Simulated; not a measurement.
How long does CCSD(T) take for Ba2Se2?

Ba2Se2 has 4 atoms, and is taken here as neutral and with spin multiplicity 1. A run at the CCSD(T)/def2-TZVPP level (176 basis functions) took 96 s, on 4 threads of an Arm Neoverse V1, building on an earlier run. Every run below took under five minutes.

Neighbour distances: Ba–Ba 4.13 Å, Ba–Se 2.94 Å. Single points, run with an electronic-structure code. Settings: no search from other starts; core potential; started from an earlier run. Each one ran with 4 threads of an Arm Neoverse V1.

Method        Basis                       Energy (hartree)  Correlation energy (hartree)  HOMO–LUMO gap (eV)  Dipole (D)  Wall time  Notes
PBE-D4        def2-TZVP (176 functions)   −4853.63723       –                             2.20                –           2.5 s
r²SCAN-D4     def2-TZVP (176 functions)   −4854.32082       –                             2.81                –           5.5 s
CAM-B3LYP-D4  def2-TZVP (176 functions)   −4854.48523       –                             5.05                –           4.9 s
PBE0-D4       def2-TZVP (176 functions)   −4853.75102       –                             3.56                0.13        5.0 s      also forces
r²SCANh-D4    def2-TZVP (176 functions)   −4854.29317       –                             3.27                –           6.5 s
MP2           def2-TZVP (176 functions)   −4851.01921       −0.87093                      –                   –           2.4 s      18 frozen orbitals
RPA@PBE       def2-TZVP (176 functions)   −4851.41414       −1.32250                      –                   –           5.5 s      18 frozen orbitals
CCSD(T)       def2-TZVPP (176 functions)  −4851.07799       −0.92971                      –                   –           96 s       18 frozen orbitals

No ratio to PBE-D4/def2-TZVP is drawn for the higher levels, because of different settings or a start from an earlier run.

The CCSD(T)/def2-TZVPP run was launched with:
    dft run in.yaml --threads 4 --pin off --events-out ev --progress --plain --max-ram 4787MiB

Times are wall-clock times, each measured once on a host shared with other jobs, which makes it rough. The times of the program are those of a development build of December 2026. Results belong to these settings; their convergence is not shown here.
